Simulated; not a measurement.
# What PBEsol and r²SCAN cost for ZrO2

The system is a crystal of composition ZrO2. A relaxation of cell and atoms at the r²SCAN+rVV10 level (6 atoms, 12×12×4 k mesh) took 2.0 min, on 2 threads of an Arm Neoverse V1. Every run below took under five minutes.

Starting cell: 6 atoms, space group P6_3mc, edges of 3.256, 3.256 and 9.026 Å, angles of 90°, 90° and 120°, 13.81 Å³ per atom. Relaxation of cell and atoms, run with an electronic-structure code. Further output: fields on a grid. Settings: plane waves to 500 eV with PAW; a 12×12×4 k mesh; no spin polarisation. r²SCAN+rVV10 took 2.0 min on 2 threads of an Arm Neoverse V1. Result: relaxed volume 12.85 Å³/atom, gap 4.50 eV.

Starting cell: 6 atoms, space group P1, edges of 3.332, 3.242 and 8.944 Å, angles of 89.7°, 90.1° and 121.2°, 13.78 Å³ per atom. Relaxation of cell and atoms, computed with an electronic-structure code. Settings: plane waves to 420 eV with PAW; a 6×6×2 k mesh; no spin polarisation. PBEsol took 47 s on 2 threads of an Arm Neoverse V1. Result: relaxed volume 13.79 Å³/atom, gap 4.38 eV.

The r²SCAN+rVV10 run was launched with `dft run input.yaml --threads 2 --pin off --max-ram 2211MiB --backend cpu --events-out ev --progress --plain --runs-dir out`.

Times are wall-clock times, each measured once on a host shared with other jobs, which makes it rough. The times of the program are those of a development build of December 2026. Gaps are read on the k mesh, which can miss the band edges. The results hold for the settings shown, and need not be converged.
